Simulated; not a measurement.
# ZrHg3Se2Cl6 at 2 levels of theory: results, times and hardware

The system is a periodic cell of composition ZrHg3Se2Cl6. A run at the PBE0 level (24 atoms, 4×2×2 k mesh) finished in 10 min, on 6 threads of an Intel Xeon Platinum 8488C (Sapphire Rapids).

Cell: 24 atoms, space group P2_1/c, edges of 6.668, 7.657 and 13.263 Å, angles of 90°, 91.4° and 90°, 28.21 Å³ per atom. Single points with forces, stress, DOS, Bader charges, populations and fields on a grid, computed with an electronic-structure code. Settings: no spin polarisation. Hardware for each run: 6 threads of an Intel Xeon Platinum 8488C (Sapphire Rapids).
- r²SCAN (plane waves to 500 eV with PAW (an earlier set); 4×4×2 mesh; also bands on a path): 3.3 min; gap 3.15 eV, pressure 0.0 GPa, largest force 0.002 eV/Å
- PBE0 (plane waves to 420 eV with PAW (an earlier set); 4×2×2 mesh): 10 min; gap 4.62 eV, pressure 0.1 GPa, largest force 0.162 eV/Å

No cost ratio is given, since the runs differ in settings.

Starting cell: 24 atoms, space group P2_1/c, edges of 6.633, 7.497 and 13.113 Å, angles of 90°, 91.2° and 90°, 27.17 Å³ per atom. Relaxation of cell and atoms, computed with an electronic-structure code. Settings: plane waves to 500 eV with PAW (an earlier set); a 4×4×2 k mesh; no spin polarisation. r²SCAN took 5.1 min on 6 threads of an Intel Xeon Platinum 8488C (Sapphire Rapids). Result: relaxed volume 28.21 Å³/atom, gap 3.15 eV.

The PBE0 run was launched with `dft run input.yaml --threads 6 --pin off --max-ram 14336MiB --backend cpu --events-out ev --progress --plain --runs-dir out`.

Times are wall-clock times, each measured once on a host shared with other jobs, which makes it rough. The program was a development build of December 2026, and later builds may differ in speed. Gaps are read on the k mesh, which can miss the band edges. Results belong to these settings; their convergence is not shown here.
